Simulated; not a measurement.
# What PBEsol and r²SCAN cost for NaBF4

The system is a crystal of composition NaBF4. A relaxation of cell and atoms at the r²SCAN+rVV10 level (6 atoms, 6×6×6 k mesh) needed 4.7 min, on 2 threads of an Arm Neoverse V2.

Starting cell: 6 atoms, space group I4/m, edges of 6.041 Å, angles of 129.5°, 129.5° and 74.2°, 21.33 Å³ per atom. Relaxation of cell and atoms, run with an electronic-structure code. Settings: plane waves to 500 eV with PAW; a 6×6×6 k mesh; no spin polarisation. r²SCAN+rVV10 took 4.7 min on 2 threads of an Arm Neoverse V2. Result: relaxed volume 15.14 Å³/atom, gap 5.56 eV.

Starting cell: 6 atoms, space group I4, edges of 4.687 Å, angles of 98.9°, 98.9° and 133.7°, 11.40 Å³ per atom. Relaxation of cell and atoms, run with an electronic-structure code. Settings: plane waves to 420 eV with PAW; a 6×6×6 k mesh; no spin polarisation. PBEsol took 6.3 min on 2 threads of an Arm Neoverse V2. Result: relaxed volume 21.33 Å³/atom, gap 4.97 eV.

The r²SCAN+rVV10 run was launched with `dft run input.yaml --threads 2 --pin off --max-ram 2211MiB --backend cpu --events-out ev --progress --plain --runs-dir out`.

Times are wall-clock times, each measured once on a shared host, where other jobs can slow it. The times of the program are those of a development build of December 2026. Gaps are read on the k mesh, which can miss the band edges. Results belong to these settings; their convergence is not shown here.
